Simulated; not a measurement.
# How long does CCSD(T) take for Al3H6F3?

Al3H6F3 has 12 atoms, and is taken here as neutral and with spin multiplicity 1. A run at the CCSD(T)/def2-SVP level (126 basis functions) took 7.8 s, on 2 threads of an AMD EPYC 9R45 (Zen 5).

Neighbour distances: Al–F 1.82 Å, Al–H 1.58 Å. Single points, run with an electronic-structure code. Hardware for each run: 2 threads of an AMD EPYC 9R45 (Zen 5).
- PBE0 (def2-SVPD, 189 functions; also forces): 4.2 s; energy −1029.63047 hartree, HOMO–LUMO gap 8.11 eV
- MP2 (def2-TZVPP, 303 functions; 18 frozen orbitals): 5.1 s; energy −1029.05573 hartree, correlation energy −1.01832 hartree
- CCSD(T) (def2-SVP, 126 functions; 18 frozen orbitals): 7.8 s; energy −1028.24932 hartree, correlation energy −0.83409 hartree

No ratio to PBE0/def2-SVPD is drawn for MP2/def2-TZVPP or CCSD(T)/def2-SVP, since the runs differ in settings.

Another geometry was used too. Neighbour distances: Al–F 1.80 to 1.81 Å, Al–H 1.53 Å. Single point, run with an electronic-structure code. Settings: def2-SVP (126 functions); no search from other starts. r²SCAN-D4 took 1.2 s on 2 threads of an AMD EPYC 9R45 (Zen 5). Result: energy −1030.04380 hartree.

The CCSD(T)/def2-SVP run was launched with `dft run input.yaml --threads 2 --pin off --max-ram 4350MiB --events-out events.jsonl --progress --plain --runs-dir runs`.

Times are wall-clock times, each measured once on a host shared with other jobs, which makes it rough. The times of the program are those of a development build of December 2026. Unless noted, its times include a search for a lower state from other starts. The results hold for the settings shown, and need not be converged.
